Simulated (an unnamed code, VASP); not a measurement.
# How long does HSE06 take for TiCl2?

The system is a crystal of composition TiCl2. A run at the HSE06 level (3 atoms, 6×6×6 k mesh) took 3.4 min in the unnamed code, on 1 thread of an Intel Xeon at 2.7 GHz.

Cell: 3 atoms, space group Fm-3m, edges of 4.426 Å, angles of 60°, 20.44 Å³ per atom. Single points with forces and stress, run with the unnamed code.
- PBE (plane waves to 420 eV with PAW; 8×8×8 mesh; no spin polarisation): 4.7 s on 1 thread of an Intel Xeon at 2.5 GHz (Skylake/Cascade Lake); no gap, pressure −2.6 GPa
- r²SCAN (plane waves to 500 eV with PAW; 8×8×8 mesh; no spin polarisation): 6.6 s on 1 thread of an Intel Xeon at 2.7 GHz; no gap, pressure −3.1 GPa
- HSE06 (plane waves to 420 eV with PAW; 6×6×6 mesh; spin-polarised; also populations): 3.4 min on 1 thread of an Intel Xeon at 2.7 GHz; gap 3.48 eV, pressure 0.8 GPa, net moment 2.00 μB

No ratio to PBE is drawn for r²SCAN or HSE06, since the runs differ in hardware and settings.

Starting cell: 3 atoms, space group Fm-3m, edges of 4.263 Å, angles of 60°, 18.26 Å³ per atom. Relaxations of cell and atoms, run with VASP 6.6.1. Further output: populations. Settings: a 6×6×6 k mesh; spin-polarised.
- PBE (plane waves to 500 eV with PAW (Cl, Ti_sv)): relaxed volume 20.39 Å³/atom, gap 0.99 eV, net moment 2.00 μB
- r²SCAN+U (plane waves to 550 eV with PAW (Cl, Ti_sv); U = 4 eV on Ti): relaxed volume 21.79 Å³/atom, gap 4.22 eV, net moment 2.00 μB

The HSE06 run was launched with `dft run input.yaml --threads 1 --pin off --max-ram 2560MiB --backend cpu --events-out ev --progress --plain --runs-dir out`.

Times are wall-clock times, each measured once on a shared host, where other jobs can slow it. The times of the unnamed code are those of a development build of December 2026. With spin, its times can include a search for a lower state. Gaps are read on the k mesh, which can miss the band edges. Some runs may not have reached the lowest state. Results belong to these settings; their convergence is not shown here.
